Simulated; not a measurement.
# How long does CCSD(T) take for CH6BNSi?

CH6BNSi (SMILES C=NB[SiH3]) has 10 atoms, and is taken here as neutral and with spin multiplicity 1. A run at the CCSD(T)/def2-TZVPP level (219 basis functions) finished in 83 s, on 2 threads of an Intel Xeon Platinum 8259CL (Cascade Lake). Every run below took under five minutes.

Neighbour distances include: B–Si 2.02 Å, C–N 1.24 Å, B–N 1.34 Å, Si–H 1.49 Å. Single points, run with an electronic-structure code. Each one ran with 2 threads of an Intel Xeon Platinum 8259CL (Cascade Lake).

| Method | Basis | Energy (hartree) | Correlation energy (hartree) | HOMO–LUMO gap (eV) | Dipole (D) | Wall time | Notes |
| --- | --- | --- | --- | --- | --- | --- | --- |
| LDA | def2-TZVPP (219 functions) | −408.55678 | – | 4.43 | – | 2.2 s |  |
| BLYP-D4 | def2-TZVPP (219 functions) | −410.81356 | – | 4.54 | – | 4.0 s |  |
| B97M-V | def2-TZVPP (219 functions) | −410.77817 | – | 5.05 | – | 13 s |  |
| r²SCAN-D4 | def2-TZVPP (219 functions) | −410.74834 | – | 4.96 | 2.32 | 7.5 s | also forces |
| HSE06-D4 | def2-TZVPP (219 functions) | −410.56360 | – | 5.87 | – | 6.0 s |  |
| LC-ωPBE | def2-TZVPP (219 functions) | −410.66647 | – | 11.54 | – | 4.8 s |  |
| PBE0-D4 | def2-TZVPP (219 functions) | −410.57781 | – | 6.65 | – | 4.7 s |  |
| B2PLYP | def2-TZVPP (219 functions) | −410.61863 | – | – | – | 8.0 s | 8 frozen orbitals |
| MP2 | def2-QZVPP (421 functions) | −410.11209 | −0.62972 | – | – | 29 s | 8 frozen orbitals |
| RPA@PBE | def2-TZVPP (219 functions) | −410.45437 | −1.03874 | – | – | 8.5 s | 8 frozen orbitals |
| CCSD(T) | def2-TZVPP (219 functions) | −410.13218 | −0.66431 | – | – | 83 s | 8 frozen orbitals |

With matching settings and hardware, B2PLYP/def2-TZVPP took about 3.7 times as long as LDA/def2-TZVPP, RPA@PBE/def2-TZVPP about 3.9 times and CCSD(T)/def2-TZVPP about 38 times. No ratio to LDA/def2-TZVPP is drawn for r²SCAN-D4/def2-TZVPP or MP2/def2-QZVPP, since the runs differ in settings.

The CCSD(T)/def2-TZVPP run was launched with `dft run in.yaml --threads 2 --pin off --events-out ev --progress --plain --max-ram 4352MiB`.

Each time is the wall time of a single run on a shared host, where other jobs can slow it. The program was a development build of December 2026, and later builds may differ in speed. Unless noted, its times include a search for a lower state from other starts. Results belong to these settings; their convergence is not shown here.
